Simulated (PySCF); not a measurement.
# What r²SCAN and CAM-B3LYP cost for OsN2H3O3

OsN2H3O3 has 9 atoms, and is taken here with a charge of −1 and with spin multiplicity 1. A run at the CAM-B3LYP level (117 basis functions) took 9.4 s in PySCF, on 2 threads of an Arm Neoverse V1, building on an earlier run. Every run below took under a minute.

Neighbour distances: Os–O 2.00 to 2.05 Å, Os–N 1.70 Å, O–H 0.97 Å. Single points with forces, run with PySCF 2.14.0. Settings: Os def2-SVP with ECP60, N def2-SVP, O def2-SVP, H def2-SVP (117 functions); density fitting; started from an earlier run. Hardware for each run: 2 threads of an Arm Neoverse V1.

| Method | Energy (hartree) | HOMO–LUMO gap (eV) | Wall time |
| --- | --- | --- | --- |
| M06-L | −427.46098 | 2.11 | 12 s |
| r²SCAN | −427.33528 | 2.02 | 12 s |
| HF | −424.68641 | 11.57 | 3.5 s |
| CAM-B3LYP | −427.23700 | 6.45 | 9.4 s |

No ratio to M06-L is drawn for CAM-B3LYP, because of a start from an earlier run.

The CAM-B3LYP run was launched with `OMP_NUM_THREADS=2 python run.py`.

Each time is the wall time of a single run on a host shared with other jobs, which makes it rough. Results belong to these settings; their convergence is not shown here.
